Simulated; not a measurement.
Timings for C3H4CaF2: HF and r²SCAN

C3H4CaF2 has 10 atoms, and is taken here as neutral and with spin multiplicity 1. A run at the r²SCAN-D4/def2-SVP level (114 basis functions) needed 2.9 s, on 2 threads of an Arm Neoverse V1. Every run below took under ten seconds.

Neighbour distances include: Ca–F 1.87 to 2.66 Å, Ca–C 2.26 to 3.02 Å, C–F 1.40 Å, C–C 1.48 to 1.51 Å. Single points, computed with an electronic-structure code. Each one ran with 2 threads of an Arm Neoverse V1.

Method     Basis                     Energy (hartree)  Wall time  Notes
r²SCAN-D4  def2-SVP (114 functions)  −993.51312        2.9 s      no search from other starts
HF         STO-3G (42 functions)     −980.41126        0.24 s

No ratio is drawn from the two times, since the runs differ in settings.

The r²SCAN-D4/def2-SVP run was launched with:
    dft run input.yaml --threads 2 --pin off --max-ram 4350MiB --events-out events.jsonl --progress --plain --runs-dir runs

Times are wall-clock times, each measured once on a shared host, where other jobs can slow it. The times of the program are those of a development build of December 2026. Unless noted, its times include a search for a lower state from other starts. The results hold for the settings shown, and need not be converged.
